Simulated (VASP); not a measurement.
# Timings for Sc3WS2: PBEsol and r²SCAN

The system is an interface cell of composition Sc3WS2. A run at the r²SCAN level (6 atoms, 12×12×1 k mesh) finished in 18 min in VASP, with 1 MPI rank on an Intel Xeon.

Cell: 6 atoms, edges of 3.217, 3.217 and 25.048 Å, angles of 90°, 90° and 120°. Single point with forces and stress, computed with VASP 6.6.1. Settings: plane waves to 400 eV with PAW (S, Sc_sv, W_sv); a 12×12×1 k mesh; no spin polarisation. PBEsol-D3(BJ) took 7.7 min with 1 MPI rank on an Intel Xeon Platinum 8375C (Ice Lake). Result: no gap, largest force 0.028 eV/Å.

Another structure of this composition: 6 atoms, edges of 3.181, 3.181 and 25.227 Å, angles of 90°, 90° and 120°. Single point with forces and stress, run with VASP 6.6.1. Settings: plane waves to 440 eV with PAW (S, Sc_sv, W_sv); a 12×12×1 k mesh; no spin polarisation. r²SCAN took 18 min with 1 MPI rank on an Intel Xeon. Result: no gap, largest force 0.033 eV/Å.

The time of r²SCAN includes a first step with PBE, which took 8.6 min.

Each step of the r²SCAN run was launched with `mpirun -np 1 vasp_std > vasp.out`.

Times are wall-clock times, each measured once on a host shared with other jobs, which makes it rough. The results hold for the settings shown, and need not be converged.
